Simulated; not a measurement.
# C2H10Si at 12 levels of theory: results, times and hardware

C2H10Si has 13 atoms, and is taken here as neutral and with spin multiplicity 1. A run at the CCSD(T)/def2-TZVPP level (244 basis functions) took 92 s, on 4 threads of an Intel Xeon at 2.5 GHz. Every run below took under five minutes.

Neighbour distances: Si–C 1.87 Å, Si–H 1.49 Å, C–H 1.09 Å, H–H 0.75 Å. No bond of normal length joins C2H8Si and H2, which come within 2.74 Å. The geometry need not be a minimum. Single points, computed with an electronic-structure code. Each one ran with 4 threads of an Intel Xeon at 2.5 GHz.

| Method | Basis | Energy (hartree) | Correlation energy (hartree) | HOMO–LUMO gap (eV) | Wall time | Notes |
| --- | --- | --- | --- | --- | --- | --- |
| BLYP-D4 | def2-TZVPP (244 functions) | −371.69542 | – | – | 3.9 s |  |
| PBE-D4 | def2-TZVPP (244 functions) | −371.46953 | – | – | 3.8 s |  |
| B97M-V | def2-TZVPP (244 functions) | −371.67658 | – | – | 12 s |  |
| r²SCAN-D4 | def2-TZVPP (244 functions) | −371.66640 | – | – | 5.5 s |  |
| HF | STO-3G (29 functions) | −366.21746 | – | – | 0.35 s |  |
| B3LYP-D4 | def2-TZVPP (244 functions) | −371.79811 | – | – | 3.8 s |  |
| PBE0-D4 | def2-TZVPP (244 functions) | −371.52173 | – | 9.91 | 4.4 s |  |
| ωB97M-V | def2-TZVPP (244 functions) | −371.65086 | – | – | 9.6 s |  |
| PBE-QIDH | def2-TZVPP (244 functions) | −371.42408 | – | – | 8.5 s | 7 frozen orbitals |
| MP2 | def2-QZVPP (484 functions) | −371.09044 | −0.56001 | – | 41 s | 7 frozen orbitals |
| RPA@PBE | def2-TZVPP (244 functions) | −371.44946 | −0.96795 | – | 7.0 s | 7 frozen orbitals |
| CCSD(T) | def2-TZVPP (244 functions) | −371.11861 | −0.60191 | – | 92 s | 7 frozen orbitals |

On like hardware and at like settings, PBE-QIDH/def2-TZVPP took about 2.2 times as long as PBE-D4/def2-TZVPP, RPA@PBE/def2-TZVPP about 1.8 times and CCSD(T)/def2-TZVPP about 24 times. No ratio to PBE-D4/def2-TZVPP is drawn for MP2/def2-QZVPP, since the runs differ in settings.

The CCSD(T)/def2-TZVPP run was launched with `dft run in.yaml --threads 4 --pin off --events-out ev --progress --plain --max-ram 9574MiB`.

Each time is the wall time of a single run on a host shared with other jobs, which makes it rough. The program was a development build of December 2026, and later builds may differ in speed. Unless noted, its times include a search for a lower state from other starts. The results hold for the settings shown, and need not be converged.
